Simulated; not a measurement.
# What HF and r²SCAN cost for C3H10OSi3

C3H10OSi3 (SMILES C#CC[SiH]([SiH3])O[SiH3]) has 17 atoms, and is taken here as neutral and with spin multiplicity 1. A run at the r²SCAN-D4/def2-SVP level (160 basis functions) took 2.3 s, on 4 threads of an Arm Neoverse V1. Every run below took under ten seconds.

Neighbour distances include: Si–Si 2.31 Å, Si–O 1.62 to 1.63 Å, Si–C 1.92 Å, C–C 1.20 to 1.44 Å. Single points, computed with an electronic-structure code. Each run used 4 threads of an Arm Neoverse V1.
- r²SCAN-D4 (def2-SVP, 160 functions; no search from other starts): 2.3 s; energy −1063.41852 hartree
- HF (STO-3G, 57 functions): 0.24 s; energy −1048.66281 hartree

No cost ratio is given, since the runs differ in settings.

The r²SCAN-D4/def2-SVP run was launched with `dft run input.yaml --threads 4 --pin off --max-ram 7830MiB --events-out events.jsonl --progress --plain --runs-dir runs`.

Times are wall-clock times, each measured once on a host shared with other jobs, which makes it rough. The program was a development build of December 2026, and later builds may differ in speed. Unless noted, its times include a search for a lower state from other starts. The results hold for the settings shown, and need not be converged.
